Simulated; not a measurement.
# How long does CCSDTQ take for PdH?

PdH has 2 atoms, and is taken here with a charge of +1 and with spin multiplicity 1. A run at the CCSDTQ/def2-SVP level (36 basis functions) took 43 s, on one NVIDIA H100 GPU and 2 threads of an AMD EPYC 7R13 (Zen 3). Every run below took under a minute.

Neighbour distances: Pd–H 1.53 Å. Single points, run with an electronic-structure code. Settings: unrestricted; core potential.

| Method | Basis | Energy (hartree) | Correlation energy (hartree) | Wall time | Hardware | Notes |
| --- | --- | --- | --- | --- | --- | --- |
| PBE | def2-TZVPP (70 functions) | −128.15515 | – | 6.5 s | 1 thread, AMD EPYC 7R13 (Zen 3) |  |
| r²SCAN | def2-TZVPP (70 functions) | −128.17605 | – | 7.0 s | 1 thread, AMD EPYC 7R13 (Zen 3) |  |
| HF | def2-TZVPP (70 functions) | −127.31076 | – | 2.7 s | 1 thread, AMD EPYC 7R13 (Zen 3) |  |
| B3LYP | def2-TZVPP (70 functions) | −128.18641 | – | 3.1 s | 1 thread, AMD EPYC 7R13 (Zen 3) |  |
| PBE0 | def2-TZVPP (70 functions) | −128.12861 | – | 2.9 s | 1 thread, AMD EPYC 7R13 (Zen 3) |  |
| ωB97M-V | def2-TZVPP (70 functions) | −128.06462 | – | 11 s | 1 thread, AMD EPYC 7R13 (Zen 3) |  |
| B2PLYP | def2-TZVPP (70 functions) | −127.96256 | – | 11 s | 1 thread, AMD EPYC 7R13 (Zen 3) | 4 frozen orbitals |
| RPA@PBE | def2-TZVPP (70 functions) | −127.77776 | −0.49484 | 10 s | 1 thread, AMD EPYC 7R13 (Zen 3) | 4 frozen orbitals |
| CCSD(T) | def2-TZVPP (70 functions) | −127.65221 | −0.34143 | 18 s | 1 thread, AMD EPYC 7R13 (Zen 3) | 4 frozen orbitals |
| CCSDT(Q) | def2-TZVPP (70 functions) | −127.65400 | −0.34323 | 12 s | 1 × NVIDIA H100 + 2 threads, AMD EPYC 7R13 (Zen 3) | 4 frozen orbitals |
| CCSDTQ | def2-SVP (36 functions) | −127.50644 | −0.22875 | 43 s | 1 × NVIDIA H100 + 2 threads, AMD EPYC 7R13 (Zen 3) | 4 frozen orbitals |

No ratio to PBE/def2-TZVPP is drawn for the higher levels, because of different hardware or settings or searches for a lower state. ⟨S²⟩ of the unrestricted determinant reaches 0.50, against 0.00 for a pure spin state. CCSDT(Q)/def2-TZVPP lies 1.79 millihartree below CCSD(T)/def2-TZVPP. The T1 diagnostic reaches 0.091, so coupled cluster is less dependable here than usual.

The CCSDTQ/def2-SVP run was launched with `dft run in.yaml --threads 2 --pin off --events-out ev --progress --plain --max-ram 16896MiB --backend cuda --devices 0, --max-vram 18GiB`.

Times are wall-clock times, each measured once on a shared host, where other jobs can slow it. Other jobs may have used the GPU too. The program was a development build of December 2026, and later builds may differ in speed. Unless noted, its times include a search for a lower state from other starts. Results belong to these settings; their convergence is not shown here.
